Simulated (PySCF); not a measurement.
# What OPBE and PBE0 cost for C4H3

C4H3 has 7 atoms, and is taken here with a charge of +1 and with spin multiplicity 1. A run at the PBE0-D3(BJ)/def2-TZVP level (142 basis functions) took 4.1 s in PySCF, on 1 thread of an Arm Neoverse N1. Every run below took under ten seconds.

Neighbour distances: C–C 1.25 to 1.40 Å, C–H 1.11 Å. Single points, run with PySCF 2.14.0 (with in-house routines). Settings: def2-TZVP (142 functions); density fitting. Hardware for each run: 1 thread of an Arm Neoverse N1.

| Method | Energy (hartree) | HOMO–LUMO gap (eV) | Wall time |
| --- | --- | --- | --- |
| OPBE | −153.69380 | 2.44 | 9.3 s |
| HF | −152.78332 | 12.09 | 1.3 s |
| PBE0-D3(BJ) | −153.56491 | 5.07 | 4.1 s |

On like hardware and at like settings, PBE0-D3(BJ) took about 0.44 times as long as OPBE. A ratio under one can come from fewer iterations or a quieter host.

Each time is the wall time of a single run on a host shared with other jobs, which makes it rough. The results hold for the settings shown, and need not be converged.
